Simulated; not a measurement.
# Timings for SrO2: PBE and r²SCAN

The system is a crystal of composition SrO2. A relaxation of cell and atoms at the r²SCAN level (3 atoms, 10×10×10 k mesh) took 47 s, on 1 thread of an Arm Neoverse V1. Every run below took under a minute.

Starting cell: 3 atoms, space group I4/mmm, edges of 4.177 Å, angles of 129.8°, 129.8° and 73.7°, 13.99 Å³ per atom. Relaxations of cell and atoms, computed with an electronic-structure code. Settings: a 10×10×10 k mesh; no spin polarisation.
- PBE-D3(BJ) (plane waves to 420 eV with PAW; also fields on a grid): 17 s on 1 thread of an Intel Xeon 6975P-C (Granite Rapids); relaxed volume 14.01 Å³/atom, gap 3.03 eV
- r²SCAN (plane waves to 500 eV with PAW): 47 s on 1 thread of an Arm Neoverse V1; relaxed volume 13.93 Å³/atom, gap 3.48 eV

No ratio is drawn from the two times, since the runs differ in hardware and settings.

The r²SCAN run was launched with `dft run input.yaml --threads 1 --pin off --max-ram 2560MiB --backend cpu --events-out ev --progress --plain --runs-dir out`.

Each time is the wall time of a single run on a shared host, where other jobs can slow it. The times of the program are those of a development build of December 2026. Gaps are read on the k mesh, which can miss the band edges. The results hold for the settings shown, and need not be converged.
